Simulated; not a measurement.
# The cost of calculations on C5H3FN2Se

C5H3FN2Se (SMILES N#CC(F)c1cn[se]c1) has 12 atoms, and is taken here as neutral and with spin multiplicity 1. A run at the r²SCAN-D4/def2-SVP level (159 basis functions) finished in 2.6 s, on 4 threads of an Arm Neoverse V1.

Neighbour distances include: N–Se 1.77 Å, C–Se 1.84 Å, C–F 1.38 Å, C–N 1.14 to 1.30 Å. Single points, run with an electronic-structure code. Hardware for each run: 4 threads of an Arm Neoverse V1.

| Method | Basis | Energy (hartree) | Wall time | Notes |
| --- | --- | --- | --- | --- |
| r²SCAN-D4 | def2-SVP (159 functions) | −2802.36318 | 2.6 s | no search from other starts |
| HF | STO-3G (61 functions) | −2767.77427 | 0.36 s |  |

No cost ratio is given, since the runs differ in settings.

The r²SCAN-D4/def2-SVP run was launched with `dft run input.yaml --threads 4 --pin off --max-ram 7830MiB --events-out events.jsonl --progress --plain --runs-dir runs`.

Each time is the wall time of a single run on a host shared with other jobs, which makes it rough. The program was a development build of December 2026, and later builds may differ in speed. Unless noted, its times include a search for a lower state from other starts. Results belong to these settings; their convergence is not shown here.
